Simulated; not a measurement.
# Bi2Se5: results and run times by method

The system is a crystal of composition Bi2Se5. A run at the r²SCAN level (7 atoms, 8×8×6 k mesh) needed 5.3 min, on 1 thread of an Intel Xeon at 2.5 GHz (Skylake/Cascade Lake). Every run below took under ten minutes.

Cell: 7 atoms, space group C2/m, edges of 7.355, 7.355 and 7.177 Å, angles of 102.7°, 102.7° and 32.8°, 29.24 Å³ per atom. Single points with forces and stress, run with an electronic-structure code. Settings: no spin polarisation.
- PBE (plane waves to 420 eV with PAW; 4×4×4 mesh): 7.7 s on 4 threads of an Intel Xeon at 2.5 GHz (Skylake/Cascade Lake); no gap, pressure 0.0 GPa, largest force 0.133 eV/Å
- r²SCAN (plane waves to 500 eV with PAW; 8×8×6 mesh): 5.3 min on 1 thread of an Intel Xeon at 2.5 GHz (Skylake/Cascade Lake); no gap, pressure −1.2 GPa, largest force 0.259 eV/Å

No cost ratio is given, since the runs differ in hardware and settings.

The r²SCAN run was launched with `dft run input.yaml --threads 1 --pin off --max-ram 2560MiB --backend cpu --events-out ev --progress --plain --runs-dir out`.

Each time is the wall time of a single run on a host shared with other jobs, which makes it rough. The times of the program are those of a development build of December 2026. The results hold for the settings shown, and need not be converged.
